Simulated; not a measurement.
# Timings for Ti2H2O5: PBE, CCSD(T) and more

Ti2H2O5 has 9 atoms, and is taken here as neutral and with spin multiplicity 1. A run at the CCSD(T)/def2-SVP level (142 basis functions) finished in 56 s, on 4 threads of an Arm Neoverse V2, building on an earlier run. Every run below took under a minute.

Neighbour distances: Ti–Ti 2.41 Å, Ti–O 1.74 to 2.03 Å, O–H 0.97 Å. Single points, run with an electronic-structure code. Settings: no search from other starts; started from an earlier run. Hardware for each run: 4 threads of an Arm Neoverse V2.

| Method | Basis | Energy (hartree) | Correlation energy (hartree) | HOMO–LUMO gap (eV) | Wall time | Notes |
| --- | --- | --- | --- | --- | --- | --- |
| PBE-D4 | def2-TZVP (257 functions) | −2075.99982 | – | 3.06 | 3.8 s |  |
| B97M-V | def2-TZVP (257 functions) | −2076.23909 | – | 3.41 | 16 s |  |
| r²SCAN-D4 | def2-TZVP (257 functions) | −2076.57029 | – | 3.45 | 8.0 s |  |
| HF | def2-TZVP (257 functions) | −2072.72072 | – | 12.59 | 4.6 s |  |
| PBE0-D4 | def2-TZVP (257 functions) | −2075.96650 | – | 5.39 | 8.0 s |  |
| MP2 | def2-TZVP (257 functions) | −2074.73316 | −2.01241 | – | 7.0 s | 15 frozen orbitals |
| RPA@PBE | def2-TZVP (257 functions) | −2075.48649 | −2.97224 | – | 11 s | 15 frozen orbitals |
| CCSD(T) | def2-SVP (142 functions) | −2073.65874 | −1.65588 | – | 56 s | 15 frozen orbitals |

No ratio to PBE-D4/def2-TZVP is drawn for the higher levels, because of different settings or a start from an earlier run.

The CCSD(T)/def2-SVP run was launched with `dft run in.yaml --threads 4 --pin off --events-out ev --progress --plain --max-ram 4787MiB`.

Each time is the wall time of a single run on a shared host, where other jobs can slow it. The program was a development build of December 2026, and later builds may differ in speed. The results hold for the settings shown, and need not be converged.
